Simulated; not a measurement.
# The cost of calculations on CH2F2GeSi

CH2F2GeSi (SMILES F[Si]1(F)[CH2][Ge]1) has 7 atoms, and is taken here as neutral and with spin multiplicity 1. A run at the CCSD(T)/def2-SVP level (102 basis functions) needed 37 s, on 2 threads of an AMD EPYC (Zen 3). Every run below took under a minute.

Neighbour distances include: Ge–Si 2.40 Å, Ge–C 2.14 Å, Si–F 1.62 Å, Si–C 1.82 Å. Single points, run with an electronic-structure code. Each run used 2 threads of an AMD EPYC (Zen 3).

| Method | Basis | Energy (hartree) | Correlation energy (hartree) | HOMO–LUMO gap (eV) | Dipole (D) | Wall time | Notes |
| --- | --- | --- | --- | --- | --- | --- | --- |
| PBE0 | def2-TZVPD (232 functions) | −2605.05928 | – | 2.83 | 2.68 | 28 s | also forces |
| MP2 | def2-TZVPP (211 functions) | −2603.39527 | −1.00190 | – | – | 22 s | 17 frozen orbitals |
| CCSD(T) | def2-SVP (102 functions) | −2602.55550 | −0.84273 | – | – | 37 s | 17 frozen orbitals |

No ratio to PBE0/def2-TZVPD is drawn for MP2/def2-TZVPP or CCSD(T)/def2-SVP, since the runs differ in settings.

Another geometry was used too. Neighbour distances include: Ge–Si 2.36 Å, Ge–C 2.07 Å, Si–F 1.62 Å, Si–C 1.89 Å. Single point, run with an electronic-structure code. Settings: def2-SVP (102 functions); no search from other starts. r²SCAN-D4 took 5.4 s on 2 threads of an AMD EPYC (Zen 3). Result: energy −2604.86253 hartree.

The CCSD(T)/def2-SVP run was launched with `dft run input.yaml --threads 2 --pin off --max-ram 4350MiB --events-out events.jsonl --progress --plain --runs-dir runs`.

Times are wall-clock times, each measured once on a shared host, where other jobs can slow it. The program was a development build of December 2026, and later builds may differ in speed. Unless noted, its times include a search for a lower state from other starts. The results hold for the settings shown, and need not be converged.
